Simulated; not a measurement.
# How long does MP2 take for Ca7Si2?

Ca7Si2 has 9 atoms, and is taken here as neutral and with spin multiplicity 1. A run at the MP2/def2-TZVP level (326 basis functions) finished in 76 s, on 4 threads of an Intel Xeon 6975P-C (Granite Rapids), building on an earlier run. Every run below took under five minutes.

Neighbour distances: Ca–Ca 3.55 to 4.08 Å, Ca–Si 2.81 to 3.47 Å, Si–Si 2.32 Å. Single points, run with an electronic-structure code. Settings: def2-TZVP (326 functions); no search from other starts; started from an earlier run. Each one ran with 4 threads of an Intel Xeon 6975P-C (Granite Rapids).

| Method | Energy (hartree) | Correlation energy (hartree) | HOMO–LUMO gap (eV) | Dipole (D) | Wall time | Notes |
| --- | --- | --- | --- | --- | --- | --- |
| PBE-D4 | −5320.33655 | – | 0.39 | 1.51 | 7.5 s | also forces |
| revPBE-D4 | −5321.33554 | – | 0.39 | – | 6.5 s |  |
| B97M-V | −5320.80317 | – | 0.39 | – | 26 s |  |
| r²SCAN-D4 | −5321.82250 | – | 0.42 | – | 13 s |  |
| PBE0-D4 | −5320.67921 | – | 1.17 | – | 17 s |  |
| MP2 | −5316.92537 | −1.80672 | – | – | 76 s | 45 frozen orbitals |

No ratio to PBE-D4 is drawn for the higher levels, since the runs differ in settings.

The MP2 run was launched with `dft run in.yaml --threads 4 --pin off --events-out ev --progress --plain --max-ram 8704MiB`.

Each time is the wall time of a single run on a host shared with other jobs, which makes it rough. The program was a development build of December 2026, and later builds may differ in speed. Results belong to these settings; their convergence is not shown here.
